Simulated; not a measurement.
# Timings for C7H3NO5W: PBE, PBE0 and more

C7H3NO5W has 17 atoms, and is taken here with a charge of −1 and with spin multiplicity 2. A run at the PBE0-D4/def2-TZVP level (461 basis functions) needed 57 s, on 4 threads of an Arm Neoverse V1. Every run below took under a minute.

Neighbour distances include: W–N 2.17 Å, W–C 2.02 to 2.07 Å, C–O 1.16 to 1.17 Å, C–N 1.17 Å. Single points, run with an electronic-structure code. Settings: def2-TZVP (461 functions); unrestricted; no search from other starts; core potential. Each run used 4 threads of an Arm Neoverse V1.
- PBE-D4 (started from an earlier run): 30 s; energy −766.28577 hartree
- r²SCAN-D4 (started from an earlier run): 54 s; energy −766.66235 hartree
- PBE0-D4: 57 s; energy −766.17859 hartree

No ratio to PBE-D4 is drawn for r²SCAN-D4 or PBE0-D4, because of different settings or a start from an earlier run. The highest filled level lies above zero in at least one run, where the extra charge is then held only by the finite basis.

The PBE0-D4 run was launched with `dft run in.yaml --threads 4 --pin off --events-out ev --progress --plain --max-ram 6963MiB`.

Times are wall-clock times, each measured once on a host shared with other jobs, which makes it rough. The program was a development build of December 2026, and later builds may differ in speed. Results belong to these settings; their convergence is not shown here.
